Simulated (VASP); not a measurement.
# What PBE and r²SCAN cost for ErIn

The system is a crystal of composition ErIn. A run at the r²SCAN level (2 atoms, 10×10×10 k mesh) took 20 min in VASP, with 1 MPI rank on an Intel Xeon Platinum 8488C (Sapphire Rapids).

Cell: 2 atoms, space group Pm-3m, edges of 3.745 Å, angles of 90°, 26.26 Å³ per atom. Single points with populations, run with VASP 6.6.1. Settings: spin-polarised.

| Method | Basis | k mesh | Gap (eV) | Pressure (GPa) | Net moment (μB) | Wall time | Hardware | Notes |
| --- | --- | --- | --- | --- | --- | --- | --- | --- |
| LDA+U | PAW (Er, In_d), 600 eV | 8×8×8 shifted | none | −4.1 | 2.86 | 2.9 min | 1 MPI rank, Intel Xeon | U = 4 eV on Er; also fields on a grid |
| PBE+U | PAW (Er, In_d), 600 eV | 8×8×8 | none | −0.1 | 3.07 | 7.0 min | 1 MPI rank, Intel Xeon Platinum 8259CL (Cascade Lake) | U = 6 eV on Er; also fields on a grid |
| r²SCAN | PAW (Er, In_d), 800 eV | 10×10×10 | none | −0.1 | 2.86 | 20 min | 1 MPI rank, Intel Xeon Platinum 8488C (Sapphire Rapids) | also field gradients |

No ratio to PBE+U is drawn for r²SCAN, since the runs differ in hardware and settings. The time of r²SCAN includes a first step with PBE, which took 6.1 min.

Each step of the r²SCAN run was launched with `mpirun -np 1 vasp_std > vasp.out`.

Times are wall-clock times, each measured once on a shared host, where other jobs can slow it. Some runs may not have reached the lowest state. Results belong to these settings; their convergence is not shown here.
